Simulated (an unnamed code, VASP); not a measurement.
# How long does HSE06 take for TmBr3?

The system is a crystal of composition TmBr3. A run at the HSE06 level (8 atoms, 3×3×4 k mesh) took 40 min in VASP, with 4 MPI ranks on an Intel Xeon Platinum 8259CL (Cascade Lake).

Cell: 8 atoms, space group P6_3/mcm, edges of 7.503, 7.503 and 7.130 Å, angles of 90°, 90° and 120°, 43.45 Å³ per atom. Single point with forces, stress and fields on a grid, computed with VASP 6.6.1. Settings: plane waves to 400 eV with PAW (Br, Tm_3); a 3×3×4 k mesh; no spin polarisation. HSE06 took 40 min with 4 MPI ranks on an Intel Xeon Platinum 8259CL (Cascade Lake). Result: gap 4.17 eV, pressure −0.5 GPa, largest force 0.166 eV/Å.

The time of HSE06 includes a first step with PBE, which took 34 s.

The starting cell is the same as above. Relaxation of cell and atoms, computed with the unnamed code. Settings: plane waves to 690 eV with PAW (another set); a 6×6×4 k mesh; no spin polarisation; PBE. Result: relaxed volume 43.92 Å³/atom, gap 3.04 eV.

Each step of the HSE06 run was launched with `mpirun -np 4 vasp_std > vasp.out`.

Each time is the wall time of a single run on a host shared with other jobs, which makes it rough. Gaps are read on the k mesh, which can miss the band edges. The results hold for the settings shown, and need not be converged.
